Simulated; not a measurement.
# The cost of calculations on C5H9BF2

C5H9BF2 (SMILES CC1(B(F)F)CCC1) has 17 atoms, and is taken here as neutral and with spin multiplicity 1. A run at the r²SCAN-D4/def2-SVP level (157 basis functions) finished in 2.4 s, on 4 threads of an Arm Neoverse V2. Every run below took under ten seconds.

Neighbour distances: B–F 1.32 Å, C–C 1.53 to 1.56 Å, B–C 1.58 Å, C–H 1.09 Å. Single points, run with an electronic-structure code. Hardware for each run: 4 threads of an Arm Neoverse V2.

| Method | Basis | Energy (hartree) | Wall time | Notes |
| --- | --- | --- | --- | --- |
| r²SCAN-D4 | def2-SVP (157 functions) | −420.05308 | 2.4 s | no search from other starts |
| HF | STO-3G (49 functions) | −412.85543 | 0.20 s |  |

No cost ratio is given, since the runs differ in settings.

The r²SCAN-D4/def2-SVP run was launched with `dft run input.yaml --threads 4 --pin off --max-ram 7830MiB --events-out events.jsonl --progress --plain --runs-dir runs`.

Each time is the wall time of a single run on a shared host, where other jobs can slow it. The program was a development build of December 2026, and later builds may differ in speed. Unless noted, its times include a search for a lower state from other starts. Results belong to these settings; their convergence is not shown here.
